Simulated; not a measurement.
# What PBE and HSE06 cost for C12H21Cl5

C12H21Cl5 has 38 atoms, and is taken here with a charge of −1 and with spin multiplicity 2. A run at the HSE06-D4/def2-TZVP level (683 basis functions) needed 26 s, on one NVIDIA H100 GPU and 2 threads of an AMD EPYC 7R13 (Zen 3), building on an earlier run. Every run below took under a minute.

Neighbour distances: C–Cl 1.82 to 1.83 Å, C–C 1.52 to 1.53 Å, C–H 1.10 to 1.11 Å. Single points, computed with an electronic-structure code. Settings: def2-TZVP (683 functions); unrestricted; no search from other starts; density fitting. Hardware for each run: one NVIDIA H100 GPU and 2 threads of an AMD EPYC 7R13 (Zen 3).
- PBE-D4 (started from an earlier run): 14 s; energy −2769.62745 hartree
- HSE06-D4 (started from an earlier run): 26 s; energy −2769.79931 hartree
- PBE0-D4: 21 s; energy −2769.86650 hartree

No ratio to PBE-D4 is drawn for HSE06-D4 or PBE0-D4, because of different settings or a start from an earlier run. The highest filled level lies above zero in at least one run, where the extra charge is then held only by the finite basis.

The HSE06-D4 run was launched with `dft run in.yaml --threads 2 --pin off --events-out ev --progress --plain --max-ram 22528MiB --backend cuda --devices 0, --max-vram 18GiB`.

Times are wall-clock times, each measured once on a host shared with other jobs, which makes it rough. Other jobs may have used the GPU too. The times of the program are those of a development build of December 2026. Results belong to these settings; their convergence is not shown here.
